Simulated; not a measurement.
# AlSi2NH8O: results and run times by method

AlSi2NH8O has 13 atoms, and is taken here as neutral and with spin multiplicity 1. A run at the CCSD(T)/def2-TZVPP level (300 basis functions) needed 4.2 min, on 4 threads of an Arm Neoverse V1. Every run below took under five minutes.

Neighbour distances include: Si–Si 2.32 Å, Al–Si 2.49 Å, Si–O 1.65 Å, Si–N 1.83 Å. Single points, run with an electronic-structure code. Hardware for each run: 4 threads of an Arm Neoverse V1.

| Method | Basis | Energy (hartree) | Correlation energy (hartree) | HOMO–LUMO gap (eV) | Dipole (D) | Wall time | Notes |
| --- | --- | --- | --- | --- | --- | --- | --- |
| PBE-D4 | def2-TZVPP (300 functions) | −955.79091 | – | 3.94 | 4.43 | 3.8 s | also forces |
| r²SCAN-D4 | def2-TZVPP (300 functions) | −956.22938 | – | 4.41 | 4.55 | 7.5 s | also forces |
| B3LYP-D4 | def2-TZVPP (300 functions) | −956.46314 | – | 5.37 | 4.41 | 7.5 s | also forces |
| PBE0-D4 | def2-TZVPP (300 functions) | −955.87911 | – | 5.73 | – | 5.0 s |  |
| ωB97X-V | def2-TZVPP (300 functions) | −956.20138 | – | 9.87 | – | 13 s |  |
| B2PLYP | def2-TZVPP (300 functions) | −955.91659 | – | – | – | 8.5 s | 17 frozen orbitals |
| MP2 | def2-QZVPP (564 functions) | −954.80988 | −0.85235 | – | – | 34 s | 17 frozen orbitals |
| CCSD(T) | def2-TZVPP (300 functions) | −954.80815 | −0.88194 | – | – | 4.2 min | 17 frozen orbitals |

With matching settings and hardware, r²SCAN-D4/def2-TZVPP took about 2.0 times as long as PBE-D4/def2-TZVPP, and B3LYP-D4/def2-TZVPP about 2.0 times. No ratio to PBE-D4/def2-TZVPP is drawn for the other higher levels, since the runs differ in settings.

The CCSD(T)/def2-TZVPP run was launched with `dft run in.yaml --threads 4 --pin off --events-out ev --progress --plain --max-ram 10444MiB`.

Each time is the wall time of a single run on a host shared with other jobs, which makes it rough. The program was a development build of December 2026, and later builds may differ in speed. Unless noted, its times include a search for a lower state from other starts. The results hold for the settings shown, and need not be converged.
